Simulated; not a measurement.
# Timings for BaBe2Ti3O9: PBE and r²SCAN

The system is a crystal of composition BaBe2Ti3O9. A relaxation of cell and atoms at the r²SCAN level (15 atoms, 6×6×6 k mesh) finished in 4.0 min, on 2 threads of a virtual AMD Turin (Zen 5). Every run below took under five minutes.

Starting cell: 15 atoms, space group P-3m1, edges of 5.444, 5.444 and 6.667 Å, angles of 90°, 90° and 120°, 11.41 Å³ per atom. Relaxation of cell and atoms, computed with an electronic-structure code. Settings: plane waves to 500 eV with PAW; a 6×6×6 k mesh; no spin polarisation. r²SCAN took 4.0 min on 2 threads of a virtual AMD Turin (Zen 5). Result: relaxed volume 12.14 Å³/atom, gap 1.40 eV.

Starting cell: 15 atoms, space group P-3m1, edges of 5.480, 5.480 and 6.711 Å, angles of 90°, 90° and 120°, 11.63 Å³ per atom. Relaxation of cell and atoms, run with an electronic-structure code. Settings: plane waves to 420 eV with PAW; a 6×6×6 k mesh; no spin polarisation. PBE took 3.4 min on 2 threads of an AMD EPYC 7R43 (Zen 3). Result: relaxed volume 12.43 Å³/atom, gap 0.99 eV.

The r²SCAN run was launched with `dft run input.yaml --threads 2 --pin off --max-ram 5120MiB --backend cpu --events-out ev --progress --plain --runs-dir out`.

Each time is the wall time of a single run on a shared host, where other jobs can slow it. The program was a development build of December 2026, and later builds may differ in speed. Gaps are read on the k mesh, which can miss the band edges. Results belong to these settings; their convergence is not shown here.
